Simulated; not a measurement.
# The cost of calculations on C2H3I

C2H3I (SMILES C[C]I) has 6 atoms, and is taken here as neutral and with spin multiplicity 1. A run at the CCSD(T)/def2-TZVPP level (154 basis functions) took 61 s, on 2 threads of an Intel Xeon at 2.5 GHz (Skylake/Cascade Lake). Every run below took under five minutes.

Neighbour distances: C–I 2.08 Å, C–C 1.47 Å, C–H 1.09 to 1.11 Å. Single points, run with an electronic-structure code. Settings: core potential. Each one ran with 2 threads of an Intel Xeon at 2.5 GHz (Skylake/Cascade Lake).

| Method | Basis | Energy (hartree) | Correlation energy (hartree) | HOMO–LUMO gap (eV) | Dipole (D) | Wall time | Notes |
| --- | --- | --- | --- | --- | --- | --- | --- |
| PBE0 | def2-TZVPD (160 functions) | −375.54214 | – | 3.60 | 2.08 | 6.9 s | also forces |
| CCSD(T) | def2-TZVPP (154 functions) | −374.88488 | −0.83510 | – | – | 61 s | 6 frozen orbitals |

No ratio is drawn from the two times, since the runs differ in settings.

Another geometry was used too. Neighbour distances: C–I 2.07 Å, C–C 1.46 Å, C–H 1.09 to 1.10 Å. Single point, run with an electronic-structure code. Settings: def2-SVP (69 functions); no search from other starts; core potential. r²SCAN-D4 took 2.2 s on 2 threads of an Intel Xeon at 2.5 GHz (Skylake/Cascade Lake). Result: energy −375.59140 hartree.

The CCSD(T)/def2-TZVPP run was launched with `dft run input.yaml --threads 2 --pin off --max-ram 4350MiB --events-out events.jsonl --progress --plain --runs-dir runs`.

Times are wall-clock times, each measured once on a shared host, where other jobs can slow it. The program was a development build of December 2026, and later builds may differ in speed. Unless noted, its times include a search for a lower state from other starts. The results hold for the settings shown, and need not be converged.
